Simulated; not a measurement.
# The cost of calculations on SnTe2

The system is a crystal of composition SnTe2. A run at the r²SCAN level (12 atoms, 2×4×4 k mesh) took 67 s, on 2 threads of an Intel Xeon Platinum 8259CL (Cascade Lake). Every run below took under five minutes.

Starting cell: 12 atoms, space group Ama2, edges of 11.663, 7.114 and 7.114 Å, angles of 121°, 90° and 90°, 42.16 Å³ per atom. Relaxation of cell and atoms, computed with an electronic-structure code. Settings: plane waves to 420 eV with PAW; a 2×4×4 k mesh; no spin polarisation. LDA took 4.2 min on 2 threads of an Intel Xeon 6975P-C (Granite Rapids). Result: relaxed volume 40.59 Å³/atom, gap 0.63 eV.

Another cell: 12 atoms, space group Ama2, edges of 11.718, 7.140 and 7.140 Å, angles of 121°, 90° and 90°, 42.68 Å³ per atom. Single point with forces and stress, computed with an electronic-structure code. Settings: plane waves to 500 eV with PAW; a 2×4×4 k mesh; no spin polarisation. r²SCAN took 67 s on 2 threads of an Intel Xeon Platinum 8259CL (Cascade Lake). Result: gap 2.26 eV, pressure 37.4 GPa, largest force 6.627 eV/Å.

The forces show that the atoms are well away from equilibrium.

The r²SCAN run was launched with `dft run input.yaml --threads 2 --pin off --max-ram 5120MiB --backend cpu --events-out ev --progress --plain --runs-dir out`.

Times are wall-clock times, each measured once on a host shared with other jobs, which makes it rough. The program was a development build of December 2026, and later builds may differ in speed. Gaps are read on the k mesh, which can miss the band edges. Results belong to these settings; their convergence is not shown here.
